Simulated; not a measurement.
# How long does full CI take for GaSi?

GaSi has 2 atoms, and is taken here with a charge of +1 and with spin multiplicity 5, which need not be its ground state. A run at the full CI/cc-pVDZ level (45 basis functions) needed 29 s, on 1 thread of an Arm Neoverse V1. Every run below took under a minute.

Neighbour distances: Ga–Si 2.42 Å. Single points, run with an electronic-structure code. Each run used 1 thread of an Arm Neoverse V1.

| Method | Basis | Energy (hartree) | Correlation energy (hartree) | Wall time | Notes |
| --- | --- | --- | --- | --- | --- |
| PBE | cc-pVDZ (45 functions) | −2213.41886 | – | 1.3 s | unrestricted |
| r²SCAN | cc-pVDZ (45 functions) | −2213.82069 | – | 4.4 s | unrestricted; also forces |
| HF | cc-pVDZ (45 functions) | −2211.78147 | – | 0.66 s | unrestricted |
| B3LYP | cc-pVDZ (45 functions) | −2213.91511 | – | 1.7 s | unrestricted |
| HSE06 | cc-pVDZ (45 functions) | −2213.47857 | – | 2.1 s | unrestricted |
| r²SCAN0 | cc-pVDZ (45 functions) | −2213.79257 | – | 4.3 s | unrestricted |
| B2PLYP | cc-pVDZ (45 functions) | −2213.31883 | – | 2.3 s | 19 frozen orbitals; unrestricted |
| MP2 | STO-3G (27 functions) | −2186.40352 | −0.04128 | 1.4 s | 14 frozen orbitals; unrestricted |
| RPA@PBE | cc-pVDZ (45 functions) | −2211.91602 | −0.16513 | 1.6 s | 19 frozen orbitals; unrestricted |
| MRCISD+Q(4,7) | cc-pVDZ (45 functions) | −2211.87123 | – | 3.4 s | frozen core; restricted open-shell |
| CCSD(T) | cc-pVDZ (45 functions) | −2211.86941 | −0.08794 | 3.0 s | 19 frozen orbitals; unrestricted; also forces |
| CCSDT(Q) | cc-pVDZ (45 functions) | −2211.87161 | −0.09014 | 5.5 s | 19 frozen orbitals; unrestricted |
| full CI | cc-pVDZ (45 functions) | −2211.87108 | – | 29 s | 19 frozen orbitals; restricted open-shell |

No ratio to PBE/cc-pVDZ is drawn for the higher levels, because of different settings or searches for a lower state. CCSDT(Q)/cc-pVDZ lies 2.20 millihartree below CCSD(T)/cc-pVDZ. The T1 diagnostic reaches 0.076, so coupled cluster is less dependable here than usual.

The full CI/cc-pVDZ run was launched with `dft run in.yaml --threads 1 --pin off --events-out ev --progress --plain --max-ram 2393MiB`.

Times are wall-clock times, each measured once on a shared host, where other jobs can slow it. The program was a development build of December 2026, and later builds may differ in speed. Unless noted, its times include a search for a lower state from other starts. The results hold for the settings shown, and need not be converged.
